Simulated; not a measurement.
# How long does CCSD(T) take for AlBNHS?

AlBNHS has 5 atoms, and is taken here as neutral and with spin multiplicity 1. A run at the CCSD(T)/def2-TZVPP level (160 basis functions) took 67 s, on 1 thread of an AMD EPYC (Zen 3). Every run below took under five minutes.

Neighbour distances include: Al–S 2.31 Å, B–S 1.77 Å, Al–N 1.82 Å, Al–B 2.07 Å. Single points, computed with an electronic-structure code. Hardware for each run: 1 thread of an AMD EPYC (Zen 3).
- r²SCAN-D4 (def2-SVP, 69 functions; no search from other starts): 3.6 s; energy −720.50561 hartree
- HF (STO-3G, 29 functions): 0.47 s; energy −710.89335 hartree

No cost ratio is given, since the runs differ in settings.

Another geometry was used too. Neighbour distances include: Al–S 2.36 Å, B–S 1.77 Å, Al–N 1.83 Å, Al–B 2.01 Å. Single point, run with an electronic-structure code. Settings: def2-TZVPP (160 functions). CCSD(T) (12 frozen orbitals) took 67 s on 1 thread of an AMD EPYC (Zen 3). Result: energy −719.83417 hartree, correlation energy −0.58053 hartree.

The CCSD(T)/def2-TZVPP run was launched with `dft run input.yaml --threads 1 --pin off --max-ram 2610MiB --events-out events.jsonl --progress --plain --runs-dir runs`.

Times are wall-clock times, each measured once on a host shared with other jobs, which makes it rough. The times of the program are those of a development build of December 2026. Unless noted, its times include a search for a lower state from other starts. Results belong to these settings; their convergence is not shown here.
